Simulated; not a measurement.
# What PBEsol and HSE06 cost for Ga32GeP31

The system is a supercell of composition Ga32GeP31. A run at the HSE06 level (64 atoms, 1×1×1 shifted k mesh) needed 51 s, on one NVIDIA GB200 GPU and 8 threads of an Arm Neoverse V2. Every run below took under a minute.

Cell: 64 atoms, edges of 10.877 Å, angles of 90°, 20.11 Å³ per atom. Single point with forces, populations and analysis of states, computed with an electronic-structure code. Settings: plane waves to 420 eV with PAW; a 1×1×1 shifted k mesh; spin-polarised; symmetry off. HSE06 took 51 s on one NVIDIA GB200 GPU and 8 threads of an Arm Neoverse V2. Result: largest force 0.361 eV/Å.

At one k point in this cell, the results of HSE06 may be off.

Starting cell: 64 atoms, edges of 10.877 Å, angles of 90°, 20.11 Å³ per atom. Its atoms' positions may differ from those above. Relaxation of the atoms, run with an electronic-structure code. Further output: populations. Settings: plane waves to 420 eV with PAW; a 1×1×1 shifted k mesh; spin-polarised; symmetry off. PBEsol took 6.2 s on one NVIDIA GB200 GPU and 8 threads of an Arm Neoverse V2. Result: gap 0.09 eV, net moment 1.00 μB.

The HSE06 run was launched with `dft run in.yaml --threads 8 --pin off --max-ram 118750MiB --runs-dir r --events-out ev --progress --plain --backend cuda --devices 0, --max-vram 170GiB`.

Each time is the wall time of a single run on a host shared with other jobs, which makes it rough. Other jobs may have used the GPU too. The program was a development build of December 2026, and later builds may differ in speed. With spin, its times can include a search for a lower state. Gaps lie between the cell's highest filled and lowest empty level on the k mesh. Results belong to these settings; their convergence is not shown here.
